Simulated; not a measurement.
# The cost of calculations on Li3Ni

The system is a crystal of composition Li3Ni. A relaxation of cell and atoms at the r²SCAN level (4 atoms, 14×14×14 k mesh) took 37 s, on 1 thread of an Intel Xeon Platinum 8488C (Sapphire Rapids). Every run below took under a minute.

Starting cell: 4 atoms, space group Fm-3m, edges of 4.365 Å, angles of 60°, 14.71 Å³ per atom. Relaxations of cell and atoms, run with an electronic-structure code. Settings: a 14×14×14 k mesh; no spin polarisation. Each one ran with 1 thread of an Intel Xeon Platinum 8488C (Sapphire Rapids).
- PBE (plane waves to 420 eV with PAW; also fields on a grid): 22 s; relaxed volume 13.80 Å³/atom, no gap
- r²SCAN (plane waves to 500 eV with PAW): 37 s; relaxed volume 13.63 Å³/atom, no gap

No cost ratio is given, since the runs differ in settings.

The r²SCAN run was launched with `dft run input.yaml --threads 1 --pin off --max-ram 3072MiB --backend cpu --events-out ev --progress --plain --runs-dir out`.

Each time is the wall time of a single run on a shared host, where other jobs can slow it. The times of the program are those of a development build of December 2026. The results hold for the settings shown, and need not be converged.
